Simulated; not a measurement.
# Timings for CHP2: PBE, CCSDT(Q) and more

CHP2 has 4 atoms, and is taken here as neutral and with spin multiplicity 6, which need not be its ground state. A run at the CCSDT(Q)/cc-pVDZ level (55 basis functions) needed 77 s, on 1 thread of an Arm Neoverse V1.

Neighbour distances: C–P 1.71 Å, C–H 1.10 Å. Single points, run with an electronic-structure code. Each run used 1 thread of an Arm Neoverse V1.

| Method | Basis | Energy (hartree) | Correlation energy (hartree) | Wall time | Notes |
| --- | --- | --- | --- | --- | --- |
| PBE | cc-pVDZ (55 functions) | −720.78981 | – | 6.0 s | unrestricted |
| revPBE | cc-pVDZ (55 functions) | −721.02255 | – | 3.6 s | unrestricted |
| r²SCAN | cc-pVDZ (55 functions) | −721.09303 | – | 9.5 s | unrestricted |
| HF | cc-pVDZ (55 functions) | −719.77259 | – | 1.2 s | unrestricted |
| B3LYP | cc-pVDZ (55 functions) | −721.19262 | – | 4.9 s | unrestricted |
| PBE0 | cc-pVDZ (55 functions) | −720.86256 | – | 4.8 s | unrestricted |
| ωB97M-V | cc-pVDZ (55 functions) | −721.09684 | – | 18 s | unrestricted |
| B2PLYP | cc-pVDZ (55 functions) | −720.85556 | – | 6.0 s | 11 frozen orbitals; unrestricted |
| RPA@PBE | cc-pVDZ (55 functions) | −720.22067 | −0.47097 | 9.0 s | 11 frozen orbitals; unrestricted |
| CCSD(T) | cc-pVDZ (55 functions) | −720.07710 | −0.30452 | 4.9 s | 11 frozen orbitals; unrestricted |
| CCSDT | STO-3G (24 functions) | −711.71525 | −0.07579 | 2.1 s | 11 frozen orbitals; restricted open-shell; also forces |
| CCSDT(Q) | cc-pVDZ (55 functions) | −720.07889 | −0.30630 | 77 s | 11 frozen orbitals; unrestricted |

No ratio to PBE/cc-pVDZ is drawn for the higher levels, because of different settings or searches for a lower state. CCSDT(Q)/cc-pVDZ lies 1.79 millihartree below CCSD(T)/cc-pVDZ.

The CCSDT(Q)/cc-pVDZ run was launched with `dft run in.yaml --threads 1 --pin off --events-out ev --progress --plain --max-ram 2393MiB`.

Times are wall-clock times, each measured once on a host shared with other jobs, which makes it rough. The program was a development build of December 2026, and later builds may differ in speed. Unless noted, its times include a search for a lower state from other starts. Results belong to these settings; their convergence is not shown here.
